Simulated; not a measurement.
# AlNH2: results and run times by method

AlNH2 has 4 atoms, and is taken here as neutral and with spin multiplicity 5, which need not be its ground state. A run at the CCSD(T)/def2-QZVPP level (187 basis functions) needed 13 s, on 4 threads of an Arm Neoverse V2. Every run below took under a minute.

Neighbour distances: Al–N 1.88 Å, Al–H 1.58 Å. Single points, run with an electronic-structure code. Settings: unrestricted.

| Method | Basis | Energy (hartree) | Correlation energy (hartree) | Dipole (D) | Wall time | Hardware | Notes |
| --- | --- | --- | --- | --- | --- | --- | --- |
| LDA | cc-pVDZ (42 functions) | −296.54329 | – | – | 2.0 s | 1 thread, Arm Neoverse V2 |  |
| PBE | cc-pVDZ (42 functions) | −297.87809 | – | – | 4.5 s | 1 thread, Arm Neoverse V2 |  |
| r²SCAN | cc-pVDZ (42 functions) | −298.03512 | – | 2.21 | 7.0 s | 1 thread, Arm Neoverse V2 | also forces |
| HF | cc-pVDZ (42 functions) | −297.31868 | – | – | 0.51 s | 1 thread, Arm Neoverse V2 |  |
| B3LYP | cc-pVDZ (42 functions) | −298.10484 | – | – | 1.9 s | 1 thread, Arm Neoverse V2 |  |
| PBE0 | cc-pVDZ (42 functions) | −297.90393 | – | 2.49 | 1.3 s | 1 thread, Arm Neoverse V2 | also forces |
| ωB97M-V | cc-pVDZ (42 functions) | −298.03200 | – | 2.89 | 6.0 s | 1 thread, Arm Neoverse V2 | also forces |
| B2PLYP | cc-pVDZ (42 functions) | −297.90368 | – | – | 1.5 s | 1 thread, Arm Neoverse V2 | 6 frozen orbitals |
| RPA@PBE | cc-pVDZ (42 functions) | −297.61773 | −0.35197 | – | 7.0 s | 1 thread, Arm Neoverse V2 | 6 frozen orbitals |
| CCSD(T) | cc-pVDZ (42 functions) | −297.49998 | −0.18129 | – | 2.9 s | 1 thread, Arm Neoverse V2 | 6 frozen orbitals; also forces |
| CCSD(T) | def2-TZVPP (101 functions) | −297.56530 | −0.22129 | – | 12 s | 1 × NVIDIA H100 + 2 threads, AMD EPYC 7R13 (Zen 3) | 6 frozen orbitals |
| CCSD(T) | def2-QZVPP (187 functions) | −297.58755 | −0.23357 | – | 13 s | 4 threads, Arm Neoverse V2 | 6 frozen orbitals |
| CCSDT(Q) | cc-pVDZ (42 functions) | −297.50150 | −0.18281 | – | 12 s | 1 thread, Arm Neoverse V2 | 6 frozen orbitals |

No ratio to PBE/cc-pVDZ is drawn for the higher levels, because of different hardware or settings or searches for a lower state. CCSDT(Q)/cc-pVDZ lies 1.52 millihartree below CCSD(T)/cc-pVDZ.

The CCSD(T)/def2-QZVPP run was launched with `dft run in.yaml --threads 4 --pin off --events-out ev --progress --plain --max-ram 9574MiB`.

Times are wall-clock times, each measured once on a host shared with other jobs, which makes it rough. Other jobs may have used the GPU too. The times of the program are those of a development build of December 2026. Unless noted, its times include a search for a lower state from other starts. The results hold for the settings shown, and need not be converged.
